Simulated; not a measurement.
# Be4S4: results and run times by method

Be4S4 has 8 atoms, and is taken here with a charge of −1 and with spin multiplicity 2. A run at the CCSD(T)/def2-SVPD level (156 basis functions) took 4.0 min, on 4 threads of an Arm Neoverse N1, building on an earlier run. Every run below took under five minutes.

Neighbour distances: Be–S 1.94 Å, Be–Be 2.34 Å. Single points, computed with an electronic-structure code. Settings: unrestricted; no search from other starts; started from an earlier run. Each one ran with 4 threads of an Arm Neoverse N1.

| Method | Basis | Energy (hartree) | Correlation energy (hartree) | Wall time | Notes |
| --- | --- | --- | --- | --- | --- |
| PBE-D4 | def2-TZVPD (272 functions) | −1651.47456 | – | 16 s | also forces |
| r²SCAN-D4 | def2-TZVPD (272 functions) | −1652.13551 | – | 28 s |  |
| HSE06-D4 | def2-TZVPD (272 functions) | −1651.59017 | – | 31 s |  |
| LC-ωPBE | def2-TZVPD (272 functions) | −1651.71738 | – | 17 s |  |
| PBE0-D4 | def2-TZVPD (272 functions) | −1651.62500 | – | 34 s |  |
| MP2 | def2-TZVPD (272 functions) | −1650.11595 | −0.95316 | 17 s | 20 frozen orbitals |
| CCSD(T) | def2-SVPD (156 functions) | −1649.30433 | −0.74279 | 4.0 min | 20 frozen orbitals |

No ratio to PBE-D4/def2-TZVPD is drawn for the higher levels, since the runs differ in settings.

The CCSD(T)/def2-SVPD run was launched with `dft run in.yaml --threads 4 --pin off --events-out ev --progress --plain --max-ram 4787MiB`.

Each time is the wall time of a single run on a shared host, where other jobs can slow it. The program was a development build of December 2026, and later builds may differ in speed. The results hold for the settings shown, and need not be converged.
